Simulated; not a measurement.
# Timings for CHFInNO: LDA, CCSD(T) and more

CHFInNO (SMILES N#C[O][InH][F]) has 6 atoms, and is taken here as neutral and with spin multiplicity 1. A run at the CCSD(T)/def2-TZVPP level (188 basis functions) took 2.7 min, on 2 threads of an Arm Neoverse V1.

Neighbour distances include: In–F 1.92 Å, In–O 2.03 Å, C–O 1.27 Å, C–N 1.16 Å. Single points, run with an electronic-structure code. Settings: core potential. Each run used 2 threads of an Arm Neoverse V1.

| Method | Basis | Energy (hartree) | Correlation energy (hartree) | HOMO–LUMO gap (eV) | Dipole (D) | Wall time | Notes |
| --- | --- | --- | --- | --- | --- | --- | --- |
| LDA | def2-TZVPP (188 functions) | −456.51405 | – | 3.19 | – | 1.4 s |  |
| BLYP-D4 | def2-TZVPP (188 functions) | −458.72253 | – | 3.08 | – | 2.7 s |  |
| B97M-V | def2-TZVPP (188 functions) | −458.72215 | – | 3.55 | – | 11 s |  |
| r²SCAN-D4 | def2-TZVPP (188 functions) | −458.73017 | – | 3.72 | 7.59 | 6.5 s | also forces |
| BHLYP-D4 | def2-TZVPP (188 functions) | −458.58059 | – | 7.47 | – | 3.7 s |  |
| HSE06-D4 | def2-TZVPP (188 functions) | −458.48836 | – | 4.69 | – | 4.0 s |  |
| PBE0-D4 | def2-TZVPP (188 functions) | −458.50157 | – | 5.46 | – | 3.5 s |  |
| B2PLYP | def2-TZVPP (188 functions) | −458.40599 | – | – | – | 7.0 s | 8 frozen orbitals |
| MP2 | def2-QZVPP (340 functions) | −457.90801 | −1.35016 | – | – | 18 s | 8 frozen orbitals |
| RPA@PBE | def2-TZVPP (188 functions) | −458.08639 | −1.62236 | – | – | 7.5 s | 8 frozen orbitals |
| CCSD(T) | def2-TZVPP (188 functions) | −457.67583 | −1.13216 | – | – | 2.7 min | 8 frozen orbitals |

On like hardware and at like settings, B2PLYP/def2-TZVPP took about 4.8 times as long as LDA/def2-TZVPP, RPA@PBE/def2-TZVPP about 5.2 times and CCSD(T)/def2-TZVPP about 110 times. No ratio to LDA/def2-TZVPP is drawn for r²SCAN-D4/def2-TZVPP or MP2/def2-QZVPP, since the runs differ in settings.

The CCSD(T)/def2-TZVPP run was launched with `dft run in.yaml --threads 2 --pin off --events-out ev --progress --plain --max-ram 4352MiB`.

Times are wall-clock times, each measured once on a host shared with other jobs, which makes it rough. The times of the program are those of a development build of December 2026. Unless noted, its times include a search for a lower state from other starts. The results hold for the settings shown, and need not be converged.
